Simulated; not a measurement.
# The cost of calculations on Al2N2H4F4

Al2N2H4F4 has 12 atoms, and is taken here with a charge of −1 and with spin multiplicity 2. A run at the PBE0/def2-SVPD level (212 basis functions) finished in 13 s, on 2 threads of an Arm Neoverse V2. Every run below took under a minute.

Neighbour distances: Al–Al 2.77 Å, Al–F 1.67 Å, Al–N 1.94 Å, N–H 1.02 Å. Single point, run with an electronic-structure code. Settings: def2-SVPD (212 functions); unrestricted; no search from other starts. PBE0 took 13 s on 2 threads of an Arm Neoverse V2. Result: energy −995.39507 hartree.

Another geometry was used too. Neighbour distances: Al–Al 2.75 Å, Al–F 1.65 Å, Al–N 1.93 Å, N–H 1.01 Å. Single point with forces, run with an electronic-structure code. Settings: STO-3G (52 functions); unrestricted. BLYP took 1.7 s on 4 threads of an Arm Neoverse V1. Result: energy −982.78847 hartree.

The PBE0/def2-SVPD run was launched with `dft run input.yaml --threads 2 --pin off --max-ram 6090MiB --events-out events.jsonl --progress --plain --runs-dir runs`.

Each time is the wall time of a single run on a host shared with other jobs, which makes it rough. The program was a development build of December 2026, and later builds may differ in speed. Unless noted, its times include a search for a lower state from other starts. The results hold for the settings shown, and need not be converged.
